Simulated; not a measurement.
What SVWN5 and PBE0-DH cost for C2H9InSi

C2H9InSi has 13 atoms, and is taken here with a charge of −1 and with spin multiplicity 2. A run at the PBE0-DH/x2c-TZVPPall level (290 basis functions) needed 19 s, on 4 threads of an Arm Neoverse V1. Every run below took under a minute.

Neighbour distances include: In–C 2.18 Å, Si–C 1.86 Å, C–C 1.53 Å, In–H 1.73 Å. Single points, computed with an electronic-structure code. Settings: unrestricted. Each one ran with 4 threads of an Arm Neoverse V1.

Method      Basis                         Energy (hartree)  Wall time  Notes
SVWN5       x2c-TZVPPall (290 functions)  −6245.03969       4.3 s
r²SCANh-D4  def2-TZVPP (280 functions)    −561.24469        17 s       core potential; also forces
PBE0-DH     x2c-TZVPPall (290 functions)  −6252.04465       19 s       25 frozen orbitals

No ratio to SVWN5/x2c-TZVPPall is drawn for r²SCANh-D4/def2-TZVPP or PBE0-DH/x2c-TZVPPall, because of different settings or searches for a lower state.

The PBE0-DH/x2c-TZVPPall run was launched with:
    dft run in.yaml --threads 4 --pin off --events-out ev --progress --plain --max-ram 10444MiB

Times are wall-clock times, each measured once on a host shared with other jobs, which makes it rough. The program was a development build of December 2026, and later builds may differ in speed. Unless noted, its times include a search for a lower state from other starts. The results hold for the settings shown, and need not be converged.
